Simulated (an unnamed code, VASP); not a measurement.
# How long does r²SCAN take for K3AsF6?

The system is a crystal of composition K3AsF6. A relaxation of cell and atoms at the r²SCAN+rVV10 level (10 atoms, 6×6×6 k mesh) took 56 s in the unnamed code, on 4 threads of an Arm Neoverse V2.

Starting cell: 10 atoms, space group I4/mmm, edges of 6.523 Å, angles of 118.8°, 118.8° and 92°, 19.96 Å³ per atom. Relaxation of cell and atoms, run with the unnamed code. Settings: plane waves to 500 eV with PAW; a 6×6×6 k mesh; no spin polarisation. r²SCAN+rVV10 took 56 s on 4 threads of an Arm Neoverse V2. Result: relaxed volume 19.33 Å³/atom, gap 3.46 eV.

The cell is the same as at the start above. Single point with forces, stress and fields on a grid, run with VASP 6.6.1. Settings: plane waves to 600 eV with PAW (As, F, K_sv); a 4×4×4 k mesh; no spin polarisation; PBEsol with 1 MPI rank on an AMD EPYC (Zen 5). Result: gap 3.26 eV, pressure −0.1 GPa, largest force 0.013 eV/Å.

The r²SCAN+rVV10 run was launched with `dft run input.yaml --threads 4 --pin off --max-ram 4608MiB --backend cpu --events-out ev --progress --plain --runs-dir out`.

Each time is the wall time of a single run on a host shared with other jobs, which makes it rough. The unnamed code was a development build of December 2026, and later builds may differ in speed. Gaps are read on the k mesh, which can miss the band edges. Results belong to these settings; their convergence is not shown here.
